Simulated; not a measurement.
# The cost of calculations on CH4O3W

CH4O3W (SMILES [CH3][W](=[O])(=[O])[OH]) has 9 atoms, and is taken here as neutral and with spin multiplicity 1. A run at the CCSD(T)/def2-TZVPP level (236 basis functions) took 3.3 min, on 4 threads of an Arm Neoverse V2. Every run below took under five minutes.

Neighbour distances: W–O 1.70 to 1.88 Å, W–C 2.11 Å, O–H 0.96 Å, C–H 1.09 Å. Single points, run with an electronic-structure code. Settings: core potential. Each one ran with 4 threads of an Arm Neoverse V2.

| Method | Basis | Energy (hartree) | Correlation energy (hartree) | HOMO–LUMO gap (eV) | Dipole (D) | Wall time | Notes |
| --- | --- | --- | --- | --- | --- | --- | --- |
| LDA | def2-TZVPP (236 functions) | −331.50217 | – | 4.51 | – | 1.6 s |  |
| revPBE-D4 | def2-TZVPP (236 functions) | −333.59792 | – | 4.57 | – | 1.8 s |  |
| B97M-V | def2-TZVPP (236 functions) | −333.50793 | – | 5.14 | – | 7.5 s |  |
| r²SCAN-D4 | def2-TZVPP (236 functions) | −333.49140 | – | 5.01 | 3.64 | 4.0 s | also forces |
| HSE06-D4 | def2-TZVPP (236 functions) | −333.26062 | – | 6.17 | – | 2.5 s |  |
| PBE0-D4 | def2-TZVPP (236 functions) | −333.27357 | – | 6.96 | – | 2.2 s |  |
| r²SCANh-D4 | def2-TZVPP (236 functions) | −333.44100 | – | 5.91 | – | 3.8 s |  |
| PBE-QIDH | def2-TZVPP (236 functions) | −333.13509 | – | – | – | 4.6 s | 4 frozen orbitals |
| MP2 | def2-QZVPP (429 functions) | −332.96945 | −1.54226 | – | – | 13 s | 4 frozen orbitals |
| RPA@PBE | def2-TZVPP (236 functions) | −333.37242 | −2.04561 | – | – | 5.0 s | 4 frozen orbitals |
| CCSD(T) | def2-TZVPP (236 functions) | −332.85061 | −1.43681 | – | – | 3.3 min | 4 frozen orbitals |

At the same numerical settings on the same kind of machine, PBE-QIDH/def2-TZVPP took about 2.9 times as long as LDA/def2-TZVPP, RPA@PBE/def2-TZVPP about 3.2 times and CCSD(T)/def2-TZVPP about 130 times. No ratio to LDA/def2-TZVPP is drawn for r²SCAN-D4/def2-TZVPP or MP2/def2-QZVPP, since the runs differ in settings.

The CCSD(T)/def2-TZVPP run was launched with `dft run in.yaml --threads 4 --pin off --events-out ev --progress --plain --max-ram 10444MiB`.

Times are wall-clock times, each measured once on a shared host, where other jobs can slow it. The times of the program are those of a development build of December 2026. Unless noted, its times include a search for a lower state from other starts. Results belong to these settings; their convergence is not shown here.
